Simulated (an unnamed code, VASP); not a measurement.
# BaTiP2: PBEsol and r²SCAN

The system is a crystal of composition BaTiP2. A relaxation of cell and atoms at the r²SCAN+rVV10 level (8 atoms, 6×6×6 k mesh) finished in 69 s in the unnamed code, on 4 threads of an Arm Neoverse V2.

Starting cell: 8 atoms, space group I4_1/amd, edges of 6.919 Å, angles of 131.2°, 131.2° and 71.6°, 22.96 Å³ per atom. Relaxation of cell and atoms, run with the unnamed code. Further output: fields on a grid. Settings: plane waves to 500 eV with PAW; a 6×6×6 k mesh; no spin polarisation. r²SCAN+rVV10 took 69 s on 4 threads of an Arm Neoverse V2. Result: relaxed volume 23.95 Å³/atom, no gap.

The cell is the same as at the start above. Single point with forces and stress, run with VASP 6.6.1. Settings: plane waves to 500 eV with PAW (Ba_sv, P, Ti_sv); a 6×6×6 k mesh; no spin polarisation. PBEsol with 1 MPI rank on an AMD EPYC (Zen 5). Result: no gap, pressure 0.8 GPa, largest force 0.021 eV/Å.

The r²SCAN+rVV10 run was launched with `dft run input.yaml --threads 4 --pin off --max-ram 4608MiB --backend cpu --events-out ev --progress --plain --runs-dir out`.

Each time is the wall time of a single run on a shared host, where other jobs can slow it. The unnamed code was a development build of December 2026, and later builds may differ in speed. Results belong to these settings; their convergence is not shown here.
